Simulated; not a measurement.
# Si3H8O2 at 8 levels of theory: results, times and hardware

Si3H8O2 (SMILES O[SiH](O)[SiH2][SiH3]) has 13 atoms, and is taken here as neutral and with spin multiplicity 1. A run at the CCSD(T)/def2-TZVPP level (300 basis functions) needed 5.5 min, on 4 threads of an Arm Neoverse V1. Every run below took under ten minutes.

Neighbour distances: Si–Si 2.34 Å, Si–O 1.65 Å, Si–H 1.49 Å, O–H 0.96 Å. Single points, run with an electronic-structure code. Each run used 4 threads of an Arm Neoverse V1.

| Method | Basis | Energy (hartree) | Correlation energy (hartree) | HOMO–LUMO gap (eV) | Dipole (D) | Wall time | Notes |
| --- | --- | --- | --- | --- | --- | --- | --- |
| PBE-D4 | def2-TZVPP (300 functions) | −1023.31678 | – | 5.45 | 1.26 | 3.6 s | also forces |
| r²SCAN-D4 | def2-TZVPP (300 functions) | −1023.77712 | – | 6.01 | 1.26 | 7.5 s | also forces |
| PBE0-D4 | def2-TZVPP (300 functions) | −1023.40700 | – | 7.43 | – | 5.0 s |  |
| ωB97M-V | def2-TZVPP (300 functions) | −1023.80189 | – | 11.08 | 1.21 | 18 s | also forces |
| ωB97X-V | def2-TZVPP (300 functions) | −1023.74146 | – | 11.66 | – | 12 s |  |
| B2PLYP | def2-TZVPP (300 functions) | −1023.46426 | – | – | – | 8.5 s | 17 frozen orbitals |
| MP2 | def2-QZVPP (564 functions) | −1022.34214 | −0.92430 | – | – | 33 s | 17 frozen orbitals |
| CCSD(T) | def2-TZVPP (300 functions) | −1022.33123 | −0.94801 | – | – | 5.5 min | 17 frozen orbitals |

At the same numerical settings on the same kind of machine, r²SCAN-D4/def2-TZVPP took about 2.1 times as long as PBE-D4/def2-TZVPP, and ωB97M-V/def2-TZVPP about 4.9 times. No ratio to PBE-D4/def2-TZVPP is drawn for the other higher levels, since the runs differ in settings.

The CCSD(T)/def2-TZVPP run was launched with `dft run in.yaml --threads 4 --pin off --events-out ev --progress --plain --max-ram 10444MiB`.

Times are wall-clock times, each measured once on a host shared with other jobs, which makes it rough. The times of the program are those of a development build of December 2026. Unless noted, its times include a search for a lower state from other starts. The results hold for the settings shown, and need not be converged.
